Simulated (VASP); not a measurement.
# How long does r²SCAN take for Cu3Cd?

The system is a crystal of composition Cu3Cd. A relaxation of cell and atoms at the r²SCAN level (4 atoms, 12×12×12 k mesh) needed 9.8 min in VASP, with 1 MPI rank on an Intel Xeon.

Starting cell: 4 atoms, space group Pm-3m, edges of 3.826 Å, angles of 90°, 14.00 Å³ per atom. Relaxations of cell and atoms, run with VASP 6.6.1. Settings: plane waves to 600 eV with PAW (Cd, Cu); no spin polarisation.
- LDA (6×6×6 mesh): 2.1 min with 1 MPI rank on an Intel Xeon Platinum 8259CL (Cascade Lake); relaxed volume 12.89 Å³/atom, no gap
- PBEsol (12×12×12 mesh): 14 min with 1 MPI rank on an Intel Xeon Platinum 8259CL (Cascade Lake); relaxed volume 13.40 Å³/atom, no gap
- r²SCAN (12×12×12 mesh): 9.8 min with 1 MPI rank on an Intel Xeon; relaxed volume 13.63 Å³/atom, no gap

No ratio to LDA is drawn for r²SCAN, since the runs differ in hardware and settings. The cell relaxes to 13.63 Å³ per atom with r²SCAN, against 13.40 with PBEsol. The time of r²SCAN includes a first step with PBE, which took 73 s.

Each step of the r²SCAN run was launched with `mpirun -np 1 vasp_std > vasp.out`.

Times are wall-clock times, each measured once on a host shared with other jobs, which makes it rough. Results belong to these settings; their convergence is not shown here.
